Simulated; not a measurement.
# How long does G₀W₀@PBE take for KGaS2?

The system is a crystal of composition KGaS2. A run at the G₀W₀@PBE level (4 atoms, 4×4×4 k mesh) took 24 min, on 2 threads of an Arm Neoverse V1.

Cell: 4 atoms, space group R-3m, edges of 7.547 Å, angles of 28.2°, 21.21 Å³ per atom. Single points, computed with an electronic-structure code. Settings: plane waves to 420 eV with PAW; a 4×4×4 k mesh; no spin polarisation. Each run used 2 threads of an Arm Neoverse V1.
- G₀W₀@HSE06 (319 empty bands; screening to 140 eV; contour deformation): 11 min; gap 3.19 eV
- G₀W₀@LDA (319 empty bands; screening to 140 eV; contour deformation): 6.5 min; gap 2.61 eV
- G₀W₀@PBE (586 empty bands; screening to 210 eV; contour deformation): 24 min; gap 2.68 eV

The 3.19 eV of G₀W₀@HSE06 is a quasiparticle gap; its starting point has 2.60 eV.

The G₀W₀@PBE run was launched with `dft run input.yaml --threads 2 --pin off --max-ram 3686MiB --backend cpu --events-out ev --progress --plain --runs-dir out`.

Each time is the wall time of a single run on a host shared with other jobs, which makes it rough. The program was a development build of December 2026, and later builds may differ in speed. Gaps are read on the k mesh, which can miss the band edges. Results belong to these settings; their convergence is not shown here.
